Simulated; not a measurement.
# C4H3FN2O2 at 2 levels of theory: results, times and hardware

C4H3FN2O2 (SMILES O=COc1cc(F)[nH]n1) has 12 atoms, and is taken here as neutral and with spin multiplicity 1. A run at the r²SCAN-D4/def2-SVP level (141 basis functions) needed 2.1 s, on 4 threads of an Arm Neoverse V1. Every run below took under ten seconds.

Neighbour distances include: C–F 1.33 Å, C–O 1.19 to 1.36 Å, N–N 1.33 Å, C–N 1.32 to 1.35 Å. Single points, run with an electronic-structure code. Each one ran with 4 threads of an Arm Neoverse V1.
- r²SCAN-D4 (def2-SVP, 141 functions; no search from other starts): 2.1 s; energy −513.34964 hartree
- HF (STO-3G, 48 functions): 0.22 s; energy −504.50413 hartree

No cost ratio is given, since the runs differ in settings.

The r²SCAN-D4/def2-SVP run was launched with `dft run input.yaml --threads 4 --pin off --max-ram 7830MiB --events-out events.jsonl --progress --plain --runs-dir runs`.

Times are wall-clock times, each measured once on a host shared with other jobs, which makes it rough. The times of the program are those of a development build of December 2026. Unless noted, its times include a search for a lower state from other starts. The results hold for the settings shown, and need not be converged.
